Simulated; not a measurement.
How long does PBE0 take for CH8BN?

CH8BN (SMILES C[BH2-][NH3+]) has 11 atoms, and is taken here as neutral and with spin multiplicity 3, which need not be its ground state. A run at the PBE0/def2-TZVPD level (183 basis functions) needed 17 s, on 1 thread of an Intel Xeon 6975P-C (Granite Rapids).

Neighbour distances include: B–N 1.66 Å, B–C 1.61 Å, N–H 1.02 Å, C–H 1.10 to 1.11 Å. Single point, computed with an electronic-structure code. Settings: def2-TZVPD (183 functions); unrestricted. PBE0 took 17 s on 1 thread of an Intel Xeon 6975P-C (Granite Rapids). Result: energy −122.19677 hartree.

Another geometry was used too. Neighbour distances include: B–N 1.66 Å, B–C 1.62 Å, N–H 1.01 Å, C–H 1.09 Å. Single point, computed with an electronic-structure code. Settings: def2-SVP (82 functions); unrestricted; no search from other starts. r²SCAN-D4 took 2.5 s on 1 thread of an Intel Xeon 6975P-C (Granite Rapids). Result: energy −122.09660 hartree.

The PBE0/def2-TZVPD run was launched with:
    dft run input.yaml --threads 1 --pin off --max-ram 2610MiB --events-out events.jsonl --progress --plain --runs-dir runs

Each time is the wall time of a single run on a shared host, where other jobs can slow it. The times of the program are those of a development build of December 2026. Unless noted, its times include a search for a lower state from other starts. The results hold for the settings shown, and need not be converged.
